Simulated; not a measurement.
# TcNH2O3 at 10 levels of theory: results, times and hardware

TcNH2O3 has 7 atoms, and is taken here as neutral and with spin multiplicity 1. A run at the CCSD(T)/def2-TZVPP level (208 basis functions) finished in 2.5 min, on 4 threads of an Arm Neoverse V2, building on an earlier run. Every run below took under five minutes.

Neighbour distances: Tc–O 1.69 to 1.70 Å, Tc–N 1.91 Å, N–H 1.02 Å. Single points, run with an electronic-structure code. Settings: no search from other starts; core potential; started from an earlier run. Each run used 4 threads of an Arm Neoverse V2.

| Method | Basis | Energy (hartree) | Correlation energy (hartree) | HOMO–LUMO gap (eV) | Wall time | Notes |
| --- | --- | --- | --- | --- | --- | --- |
| BLYP-D4 | def2-TZVP (176 functions) | −362.66053 | – | 3.03 | 1.4 s |  |
| PBE-D4 | def2-TZVP (176 functions) | −362.44775 | – | 3.07 | 1.4 s |  |
| r²SCAN-D4 | def2-TZVP (176 functions) | −362.58741 | – | 3.34 | 2.6 s |  |
| HF | def2-TZVP (176 functions) | −360.28895 | – | 11.74 | 0.85 s |  |
| BHLYP-D4 | def2-TZVP (176 functions) | −362.30532 | – | 7.17 | 1.9 s |  |
| HSE06-D4 | def2-TZVP (176 functions) | −362.31304 | – | 4.32 | 1.8 s |  |
| ωB97X-V | def2-TZVP (176 functions) | −362.47295 | – | 9.53 | 5.5 s |  |
| MP2 | def2-TZVP (176 functions) | −361.94397 | −1.65501 | – | 2.1 s | 4 frozen orbitals |
| RPA@PBE | def2-TZVP (176 functions) | −362.38623 | −2.18581 | – | 3.1 s | 4 frozen orbitals |
| CCSD(T) | def2-TZVPP (208 functions) | −361.99342 | −1.69001 | – | 2.5 min | 4 frozen orbitals |

No ratio to PBE-D4/def2-TZVP is drawn for the higher levels, because of different settings or a start from an earlier run.

The CCSD(T)/def2-TZVPP run was launched with `dft run in.yaml --threads 4 --pin off --events-out ev --progress --plain --max-ram 3916MiB`.

Each time is the wall time of a single run on a shared host, where other jobs can slow it. The program was a development build of December 2026, and later builds may differ in speed. The results hold for the settings shown, and need not be converged.
